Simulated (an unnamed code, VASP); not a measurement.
# What PBE and HSE06 cost for NaCaBr3

The system is a crystal of composition NaCaBr3. A run at the HSE06 level (5 atoms, 2×2×2 k mesh) took 7.8 s in the unnamed code, on 4 threads of an Arm Neoverse V1.

Cell: 5 atoms, space group Pm-3m, edges of 5.641 Å, angles of 90°, 35.91 Å³ per atom. Single points with forces and stress, run with the unnamed code. Settings: no spin polarisation.

| Method | Basis | k mesh | Gap (eV) | Pressure (GPa) | Wall time | Hardware | Notes |
| --- | --- | --- | --- | --- | --- | --- | --- |
| PBE | PAW, 420 eV | 4×4×4 | 3.07 | 0.4 | 0.61 s | 2 threads, AMD EPYC 9R45 (Zen 5) | also bands on a path |
| r²SCAN | PAW, 500 eV | 4×4×4 | 3.79 | 0.0 | 2.9 s | 4 threads, Arm Neoverse V1 |  |
| HSE06 | PAW, 420 eV | 2×2×2 | 4.19 | 0.4 | 7.8 s | 4 threads, Arm Neoverse V1 |  |

No ratio to PBE is drawn for r²SCAN or HSE06, since the runs differ in hardware and settings.

Starting cell: 5 atoms, space group Pm-3m, edges of 5.582 Å, angles of 90°, 34.78 Å³ per atom. Relaxation of cell and atoms, run with VASP 6.6.1. Settings: plane waves to 550 eV with PAW (Br, Ca_sv, Na_pv); a 4×4×4 k mesh; no spin polarisation. r²SCAN+rVV10 result: relaxed volume 35.39 Å³/atom, gap 3.68 eV.

r²SCAN+rVV10 includes a first relaxation with PBE.

The HSE06 run was launched with `dft run input.yaml --threads 4 --pin off --max-ram 4608MiB --backend cpu --events-out ev --progress --plain --runs-dir out`.

Times are wall-clock times, each measured once on a host shared with other jobs, which makes it rough. The times of the unnamed code are those of a development build of December 2026. Gaps are read on the k mesh, which can miss the band edges. The results hold for the settings shown, and need not be converged.
